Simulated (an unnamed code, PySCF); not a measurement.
The cost of calculations on C2H4F2OSi

C2H4F2OSi (SMILES C=CO[SiH](F)F) has 10 atoms, and is taken here as neutral and with spin multiplicity 1. A run at the CCSD(T)/def2-SVP level (108 basis functions) took 13 s in the unnamed code, on 2 threads of an Intel Xeon at 2.7 GHz.

Neighbour distances include: Si–F 1.61 Å, Si–O 1.64 Å, C–O 1.37 Å, C–C 1.34 Å. Single points, computed with the unnamed code. Hardware for each run: 2 threads of an Intel Xeon at 2.7 GHz.

Method   Basis                       Energy (hartree)  Correlation energy (hartree)  Wall time  Notes
MP2      def2-TZVPP (253 functions)  −642.23783        −1.16785                      6.9 s      10 frozen orbitals
CCSD(T)  def2-SVP (108 functions)    −641.47824        −0.96483                      13 s       10 frozen orbitals

No ratio is drawn from the two times, since the runs differ in settings.

Another geometry was used too. Neighbour distances include: Si–F 1.59 to 1.60 Å, Si–O 1.59 Å, C–O 1.36 Å, C–C 1.32 Å. NMR calculation with field gradients, run with PySCF 2.14.0 (with in-house routines). Settings: 6-311G** (140 functions); density fitting; continuum solvent, methanol; ωB97X. Result: mean C shielding 66.5 ppm, mean H shielding 26.77 ppm, HOMO–LUMO gap 12.42 eV.

Another geometry was used too. Neighbour distances include: Si–F 1.59 to 1.60 Å, Si–O 1.60 Å, C–O 1.35 Å, C–C 1.32 Å. Single point, run with the unnamed code. Settings: def2-SVP (108 functions); no search from other starts. r²SCAN-D4 took 1.5 s on 2 threads of an Intel Xeon at 2.7 GHz. Result: energy −642.59410 hartree.

The CCSD(T)/def2-SVP run was launched with:
    dft run input.yaml --threads 2 --pin off --max-ram 4350MiB --events-out events.jsonl --progress --plain --runs-dir runs

Each time is the wall time of a single run on a shared host, where other jobs can slow it. The times of the unnamed code are those of a development build of December 2026. Unless noted, its times include a search for a lower state from other starts. Results belong to these settings; their convergence is not shown here.
